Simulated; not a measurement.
# How long does CCSD(T) take for SiNH2OIBr?

SiNH2OIBr (SMILES O[NH+]=[Si](Br)I) has 7 atoms, and is taken here with a charge of +1 and with spin multiplicity 1. A run at the CCSD(T)/def2-SVP level (114 basis functions) finished in 27 s, on 2 threads of an Arm Neoverse V1.

Neighbour distances include: Si–I 2.35 Å, Si–Br 2.15 Å, Si–N 1.68 Å, N–O 1.38 Å. Single points, run with an electronic-structure code. Settings: core potential. Hardware for each run: 2 threads of an Arm Neoverse V1.

| Method | Basis | Energy (hartree) | Correlation energy (hartree) | Wall time | Notes |
| --- | --- | --- | --- | --- | --- |
| MP2 | def2-TZVPP (230 functions) | −3289.63768 | −1.31006 | 9.6 s | 20 frozen orbitals |
| CCSD(T) | def2-SVP (114 functions) | −3288.55567 | −0.82789 | 27 s | 20 frozen orbitals |

No cost ratio is given, since the runs differ in settings.

Another geometry was used too. Neighbour distances include: Si–I 2.40 Å, Si–Br 2.16 Å, Si–N 1.68 Å, N–O 1.40 Å. Single point, computed with an electronic-structure code. Settings: def2-SVP (114 functions); no search from other starts; core potential. r²SCAN-D4 took 3.6 s on 2 threads of an Arm Neoverse V1. Result: energy −3291.79276 hartree.

The CCSD(T)/def2-SVP run was launched with `dft run input.yaml --threads 2 --pin off --max-ram 4350MiB --events-out events.jsonl --progress --plain --runs-dir runs`.

Times are wall-clock times, each measured once on a shared host, where other jobs can slow it. The times of the program are those of a development build of December 2026. Unless noted, its times include a search for a lower state from other starts. Results belong to these settings; their convergence is not shown here.
